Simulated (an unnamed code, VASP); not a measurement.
ScGaCl6 at 2 levels of theory: results, times and hardware

The system is a crystal of composition ScGaCl6. A relaxation of cell and atoms at the r²SCAN+rVV10 level (8 atoms, 4×4×4 k mesh) needed 3.4 min in the unnamed code, on 4 threads of an Intel Xeon at 2.5 GHz (Skylake/Cascade Lake).

Starting cell: 8 atoms, space group R-3m, edges of 7.669 Å, angles of 113.3°, 36.07 Å³ per atom. Relaxation of cell and atoms, computed with the unnamed code. Settings: plane waves to 500 eV with PAW; a 4×4×4 k mesh; no spin polarisation. r²SCAN+rVV10 took 3.4 min on 4 threads of an Intel Xeon at 2.5 GHz (Skylake/Cascade Lake). Result: relaxed volume 31.89 Å³/atom, gap 3.72 eV.

The cell is the same as at the start above. Single point with forces, stress and fields on a grid, run with VASP 6.6.1. Settings: plane waves to 520 eV with PAW (Cl, Ga_d, Sc_sv); a 4×4×4 k mesh; no spin polarisation; PBEsol. Result: gap 3.29 eV, pressure 0.0 GPa, largest force 0.023 eV/Å.

The r²SCAN+rVV10 run was launched with:
    dft run input.yaml --threads 4 --pin off --max-ram 4608MiB --backend cpu --events-out ev --progress --plain --runs-dir out

Each time is the wall time of a single run on a shared host, where other jobs can slow it. The unnamed code was a development build of December 2026, and later builds may differ in speed. Gaps are read on the k mesh, which can miss the band edges. Results belong to these settings; their convergence is not shown here.
